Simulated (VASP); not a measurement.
Timings for Ni3Ga4: PBE and r²SCAN

The system is a slab of composition Ni3Ga4. A run at the r²SCAN level (7 atoms, 7×7×1 k mesh) finished in 23 min in VASP, with 1 MPI rank on an AMD EPYC (Zen 5).

Cell: 7 atoms, edges of 2.886, 2.886 and 23.658 Å, angles of 90°. Single points with forces, stress and populations, run with VASP 6.6.1. Settings: a 7×7×1 k mesh; spin-polarised.

Method  Basis                   Gap (eV)  Largest force (eV/Å)  Net moment (μB)  Wall time  Hardware                      Notes
PBE     PAW (Ga_d, Ni), 520 eV  none      0.389                 0.15             8.7 min    1 MPI rank, Intel Xeon
r²SCAN  PAW (Ga_d, Ni), 580 eV  none      0.167                 0.00             23 min     1 MPI rank, AMD EPYC (Zen 5)  also fields on a grid

No cost ratio is given, since the runs differ in hardware and settings. The time of r²SCAN includes a first step with PBE, which took 6.9 min.

Each step of the r²SCAN run was launched with:
    mpirun -np 1 vasp_std > vasp.out

Times are wall-clock times, each measured once on a shared host, where other jobs can slow it. Results belong to these settings; their convergence is not shown here.
